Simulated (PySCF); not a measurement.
# C7H10N at 3 levels of theory: results, times and hardware

C7H10N (SMILES C#CC=[N+](C)CC=C) has 18 atoms, and is taken here with a charge of +1 and with spin multiplicity 1. An NMR calculation at the PBE0/pcSseg-1 level (186 basis functions) took 30 s in PySCF, on 1 thread of an Arm Neoverse V1. Every run below took under a minute.

Neighbour distances: C–N 1.29 to 1.45 Å, C–C 1.21 to 1.50 Å, C–H 1.05 to 1.10 Å. NMR calculations, run with PySCF 2.14.0 (with in-house routines). Settings: density fitting. Each one ran with 1 thread of an Arm Neoverse V1.
- HCTH407 (pcSseg-1, 186 functions; also fields on a grid): 49 s; mean C shielding 77.6 ppm, mean H shielding 26.28 ppm, HOMO–LUMO gap 2.75 eV
- BHandHLYP (MINI, 50 functions): 4.6 s; mean C shielding 133.0 ppm, mean H shielding 24.57 ppm, HOMO–LUMO gap 6.76 eV
- PBE0 (pcSseg-1, 186 functions; also field gradients and a triplet excitation): 30 s; mean C shielding 77.2 ppm, mean H shielding 26.26 ppm, HOMO–LUMO gap 4.78 eV

No ratio to HCTH407/pcSseg-1 is drawn for BHandHLYP/MINI or PBE0/pcSseg-1, since the runs differ in settings.

Times are wall-clock times, each measured once on a host shared with other jobs, which makes it rough. Results belong to these settings; their convergence is not shown here.
